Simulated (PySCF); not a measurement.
What CAM-B3LYP and PBE0 cost for CH8O3Si3

CH8O3Si3 (SMILES C[SiH]1O[SiH2]O[SiH2]O1) has 15 atoms, and is taken here as neutral and with spin multiplicity 1. An NMR calculation at the PBE0/pcSseg-1 level (180 basis functions) needed 18 s in PySCF, on 1 thread of an Intel Xeon 6975P-C (Granite Rapids). Every run below took under a minute.

Neighbour distances: Si–O 1.66 to 1.67 Å, Si–C 1.85 Å, Si–H 1.49 Å, C–H 1.10 Å. NMR calculation with field gradients, run with PySCF 2.14.0 (with in-house routines). Settings: pcSseg-1 (180 functions); density fitting. PBE0 took 18 s on 1 thread of an Intel Xeon 6975P-C (Granite Rapids). Result: mean C shielding 181.8 ppm, mean H shielding 27.87 ppm, HOMO–LUMO gap 8.92 eV.

Neighbour distances: Si–O 1.66 to 1.67 Å, Si–C 1.85 Å, Si–H 1.49 Å, C–H 1.10 Å. TDDFT calculation with polarisability, run with PySCF 2.14.0 (with in-house routines). Settings: def2-SVPD (225 functions); density fitting; continuum solvent, methanol. CAM-B3LYP (6 singlets) took 41 s on 1 thread of an Arm Neoverse V2. Result: lowest singlet excitation 7.54 eV, HOMO–LUMO gap 10.63 eV.

Each time is the wall time of a single run on a shared host, where other jobs can slow it. The results hold for the settings shown, and need not be converged.
